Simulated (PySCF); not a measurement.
# YB3NH15 at 2 levels of theory: results, times and hardware

YB3NH15 has 20 atoms, and is taken here as neutral and with spin multiplicity 1. A run at the B3LYP level (162 basis functions) needed 19 s in PySCF, on 4 threads of an Arm Neoverse V1, building on an earlier run. Every run below took under a minute.

Neighbour distances include: Y–N 2.45 Å, Y–B 2.44 Å, Y–H 2.23 to 2.29 Å, N–H 1.02 Å. Single points with forces, computed with PySCF 2.14.0. Settings: Y def2-SVP with ECP28, B def2-SVP, H def2-SVP, N def2-SVP (162 functions); density fitting; started from an earlier run. Each run used 4 threads of an Arm Neoverse V1.

| Method | Energy (hartree) | HOMO–LUMO gap (eV) | Dipole (D) | Wall time |
| --- | --- | --- | --- | --- |
| B3LYP | −176.67720 | 7.38 | 5.84 | 19 s |
| ωB97X | −176.61415 | 12.07 | 5.87 | 20 s |

No cost ratio is given, because of a start from an earlier run.

The B3LYP run was launched with `OMP_NUM_THREADS=4 python run.py`.

Times are wall-clock times, each measured once on a shared host, where other jobs can slow it. Results belong to these settings; their convergence is not shown here.
